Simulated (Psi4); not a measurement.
# The cost of calculations on C2H5B

C2H5B (SMILES B[C]C) has 8 atoms, and is taken here as neutral and with spin multiplicity 3, which need not be its ground state. A run at the CCSD(T)/6-31G** level (67 basis functions) needed 26 s in Psi4, on 1 thread of an Intel Xeon Platinum 8375C (Ice Lake). Every run below took under a minute.

Neighbour distances: C–C 1.44 Å, B–C 1.47 Å, C–H 1.10 Å, B–H 1.18 Å. Single points, run with Psi4 1.11. Settings: unrestricted.

| Method | Basis | Energy (hartree) | Correlation energy (hartree) | Dipole (D) | Wall time | Hardware | Notes |
| --- | --- | --- | --- | --- | --- | --- | --- |
| HF | 3-21G (37 functions) | −102.65807 | – | 1.55 | 1.9 s | 1 thread, Intel Xeon Platinum 8375C (Ice Lake) |  |
| B3LYP | 6-31G* (55 functions) | −103.94292 | – | 2.00 | 20 s | 1 thread, Intel Xeon Platinum 8375C (Ice Lake) | Cartesian functions; also forces |
| PBE0 | def2-SVP (67 functions) | −103.71948 | – | 2.02 | 12 s | 1 thread, AMD EPYC 9R45 (Zen 5) |  |
| B2PLYP | def2-SVP (67 functions) | −103.72264 | – | – | 32 s | 1 thread, AMD EPYC 7R43 (Zen 3) | 3 frozen orbitals; density fitting for correlation |
| MP2 | 6-31G** (67 functions) | −103.55200 | −0.31216 | – | 3.3 s | 1 thread, Intel Xeon Platinum 8375C (Ice Lake) | 3 frozen orbitals |
| MP3 | jun-cc-pV(D+d)Z (79 functions) | −103.60106 | −0.36004 | – | 20 s | 1 thread, AMD EPYC 7R43 (Zen 3) | no frozen orbitals; fitted SCF |
| CCSD(T) | 6-31G** (67 functions) | −103.60643 | −0.36659 | – | 26 s | 1 thread, Intel Xeon Platinum 8375C (Ice Lake) | 3 frozen orbitals |

At the same numerical settings on the same kind of machine, CCSD(T)/6-31G** took about 7.7 times as long as MP2/6-31G**. No ratio to MP2/6-31G** is drawn for MP3/jun-cc-pV(D+d)Z, since the runs differ in hardware and settings. MP2/6-31G** gives 85 % of the correlation energy of CCSD(T)/6-31G**.

The CCSD(T)/6-31G** run was launched with `python run.py`.

Times are wall-clock times, each measured once on a host shared with other jobs, which makes it rough. Results belong to these settings; their convergence is not shown here.
